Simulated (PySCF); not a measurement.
# GdB3NH15: results and run times by method

GdB3NH15 has 20 atoms, and is taken here as neutral and with spin multiplicity 1. A run at the CAM-B3LYP level (164 basis functions) took 16 s in PySCF, on 4 threads of an Arm Neoverse V1, building on an earlier run.

Neighbour distances include: Gd–N 2.52 Å, Gd–B 2.49 to 2.50 Å, Gd–H 2.28 to 2.34 Å, N–H 1.02 Å. Single points with forces, run with PySCF 2.14.0. Settings: Gd lcecp-1-SVP with ECP53, B def2-SVP, H def2-SVP, N def2-SVP (164 functions); density fitting; 7 f electrons in the core, outside the multiplicity; started from an earlier run. Hardware for each run: 4 threads of an Arm Neoverse V1.

| Method | Energy (hartree) | HOMO–LUMO gap (eV) | Dipole (D) | Wall time |
| --- | --- | --- | --- | --- |
| PBE | −173.98342 | 5.82 | 5.58 | 13 s |
| CAM-B3LYP | −174.08071 | 10.08 | 5.65 | 16 s |

No ratio is drawn from the two times, because of a start from an earlier run.

The CAM-B3LYP run was launched with `OMP_NUM_THREADS=4 python run.py`.

Times are wall-clock times, each measured once on a host shared with other jobs, which makes it rough. Results belong to these settings; their convergence is not shown here.
